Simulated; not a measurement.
# C2H8AlFSi at 2 levels of theory: results, times and hardware

C2H8AlFSi (SMILES [CH3][Al]([F])[CH2][SiH3]) has 13 atoms, and is taken here as neutral and with spin multiplicity 3, which need not be its ground state. A run at the PBE0/def2-SVPD level (175 basis functions) needed 29 s, on 2 threads of an Intel Xeon at 2.5 GHz (Skylake/Cascade Lake). Every run below took under a minute.

Neighbour distances include: Al–F 1.68 Å, Si–C 1.88 Å, Al–C 1.95 Å, Si–H 1.49 to 1.50 Å. Single point, computed with an electronic-structure code. Settings: def2-SVPD (175 functions); unrestricted. PBE0 took 29 s on 2 threads of an Intel Xeon at 2.5 GHz (Skylake/Cascade Lake). Result: energy −711.95413 hartree.

Another geometry was used too. Neighbour distances include: Al–F 1.66 Å, Si–C 1.90 Å, Al–C 1.99 Å, Si–H 1.47 Å. Single point, run with an electronic-structure code. Settings: def2-SVP (118 functions); unrestricted; no search from other starts. r²SCAN-D4 took 10 s on 2 threads of an Intel Xeon at 2.5 GHz (Skylake/Cascade Lake). Result: energy −712.22944 hartree.

The PBE0/def2-SVPD run was launched with `dft run input.yaml --threads 2 --pin off --max-ram 4350MiB --events-out events.jsonl --progress --plain --runs-dir runs`.

Times are wall-clock times, each measured once on a shared host, where other jobs can slow it. The times of the program are those of a development build of December 2026. Unless noted, its times include a search for a lower state from other starts. Results belong to these settings; their convergence is not shown here.
